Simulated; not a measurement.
# Timings for Al4P3: PBE, CCSD(T) and more

Al4P3 has 7 atoms, and is taken here with a charge of +1 and with spin multiplicity 1. A run at the CCSD(T)/def2-TZVPP level (294 basis functions) took 11 min, on 4 threads of an Arm Neoverse V2, building on an earlier run.

Neighbour distances: P–P 2.29 Å, Al–P 2.45 to 2.76 Å. Single points, computed with an electronic-structure code. Settings: no search from other starts. Each run used 4 threads of an Arm Neoverse V2.

| Method | Basis | Energy (hartree) | Correlation energy (hartree) | HOMO–LUMO gap (eV) | Wall time | Notes |
| --- | --- | --- | --- | --- | --- | --- |
| PBE-D4 | def2-TZVP (259 functions) | −1992.70654 | – | 1.53 | 4.7 s | started from an earlier run; also forces |
| r²SCAN-D4 | def2-TZVP (259 functions) | −1993.48030 | – | 1.62 | 11 s | started from an earlier run |
| HF | STO-3G (63 functions) | −1966.61832 | – | 7.46 | 0.25 s |  |
| B3LYP-D4 | def2-TZVP (259 functions) | −1993.81324 | – | 2.46 | 8.5 s | started from an earlier run |
| PBE0-D4 | def2-TZVP (259 functions) | −1992.84901 | – | 2.70 | 9.5 s | started from an earlier run |
| ωB97M-V | def2-TZVP (259 functions) | −1993.55675 | – | 5.90 | 20 s | started from an earlier run |
| MP2 | def2-TZVP (259 functions) | −1990.44984 | −0.72981 | – | 6.5 s | 35 frozen orbitals; started from an earlier run |
| CCSD(T) | def2-TZVPP (294 functions) | −1990.53661 | −0.81603 | – | 11 min | 35 frozen orbitals; started from an earlier run |

No ratio to PBE-D4/def2-TZVP is drawn for the higher levels, since the runs differ in settings.

The CCSD(T)/def2-TZVPP run was launched with `dft run in.yaml --threads 4 --pin off --events-out ev --progress --plain --max-ram 4787MiB`.

Times are wall-clock times, each measured once on a host shared with other jobs, which makes it rough. The program was a development build of December 2026, and later builds may differ in speed. Results belong to these settings; their convergence is not shown here.
